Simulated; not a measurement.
# Timings for C2H3BSi: HF and r²SCAN

C2H3BSi (SMILES B=C=C=[SiH2]) has 7 atoms, and is taken here as neutral and with spin multiplicity 1. A run at the r²SCAN-D4/def2-SVP level (75 basis functions) finished in 1.5 s, on 1 thread of an AMD EPYC 7R43 (Zen 3). Every run below took under ten seconds.

Neighbour distances include: Si–C 1.75 Å, C–C 1.28 Å, B–C 1.38 Å, Si–H 1.45 Å. Single points, run with an electronic-structure code. Each run used 1 thread of an AMD EPYC 7R43 (Zen 3).
- r²SCAN-D4 (def2-SVP, 75 functions; no search from other starts): 1.5 s; energy −391.93006 hartree
- HF (STO-3G, 27 functions): 0.16 s; energy −386.27449 hartree

No ratio is drawn from the two times, since the runs differ in settings.

The r²SCAN-D4/def2-SVP run was launched with `dft run input.yaml --threads 1 --pin off --max-ram 2610MiB --events-out events.jsonl --progress --plain --runs-dir runs`.

Times are wall-clock times, each measured once on a host shared with other jobs, which makes it rough. The program was a development build of December 2026, and later builds may differ in speed. Unless noted, its times include a search for a lower state from other starts. Results belong to these settings; their convergence is not shown here.
